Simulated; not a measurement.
# What HF and r²SCAN cost for C4H7NOS

C4H7NOS (SMILES O=CN=CCCS) has 14 atoms, and is taken here as neutral and with spin multiplicity 1. A run at the r²SCAN-D4/def2-SVP level (137 basis functions) needed 1.8 s, on 4 threads of an Arm Neoverse V1. Every run below took under ten seconds.

Neighbour distances include: C–S 1.83 Å, C–O 1.20 Å, C–N 1.25 to 1.34 Å, C–C 1.50 to 1.53 Å. Single points, run with an electronic-structure code. Each one ran with 4 threads of an Arm Neoverse V1.

| Method | Basis | Energy (hartree) | Wall time | Notes |
| --- | --- | --- | --- | --- |
| r²SCAN-D4 | def2-SVP (137 functions) | −684.24809 | 1.8 s | no search from other starts |
| HF | STO-3G (46 functions) | −674.37124 | 0.18 s |  |

No cost ratio is given, since the runs differ in settings.

The r²SCAN-D4/def2-SVP run was launched with `dft run input.yaml --threads 4 --pin off --max-ram 7830MiB --events-out events.jsonl --progress --plain --runs-dir runs`.

Times are wall-clock times, each measured once on a shared host, where other jobs can slow it. The program was a development build of December 2026, and later builds may differ in speed. Unless noted, its times include a search for a lower state from other starts. The results hold for the settings shown, and need not be converged.
